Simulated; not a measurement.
# How long does r²SCAN take for FeP?

The system is a crystal of composition FeP. A run at the r²SCAN level (4 atoms, 15×15×8 k mesh) took 11 s, on 1 thread of an AMD EPYC 9R45 (Zen 5). Every run below took under a minute.

Cell: 4 atoms, space group P6_3/mmc, edges of 3.308, 3.308 and 5.031 Å, angles of 90°, 90° and 120°, 11.92 Å³ per atom. Single points with forces and stress, computed with an electronic-structure code. Settings: a 15×15×8 k mesh. Each one ran with 1 thread of an AMD EPYC 9R45 (Zen 5).
- PBE (plane waves to 420 eV with PAW; spin-polarised; also populations): 26 s; no gap, pressure 0.0 GPa
- r²SCAN (plane waves to 500 eV with PAW; no spin polarisation; also fields on a grid): 11 s; no gap, pressure −3.4 GPa

No ratio is drawn from the two times, since the runs differ in settings.

The r²SCAN run was launched with `dft run input.yaml --threads 1 --pin off --max-ram 2560MiB --backend cpu --events-out ev --progress --plain --runs-dir out`.

Each time is the wall time of a single run on a shared host, where other jobs can slow it. The program was a development build of December 2026, and later builds may differ in speed. Some runs may not have reached the lowest state. The results hold for the settings shown, and need not be converged.
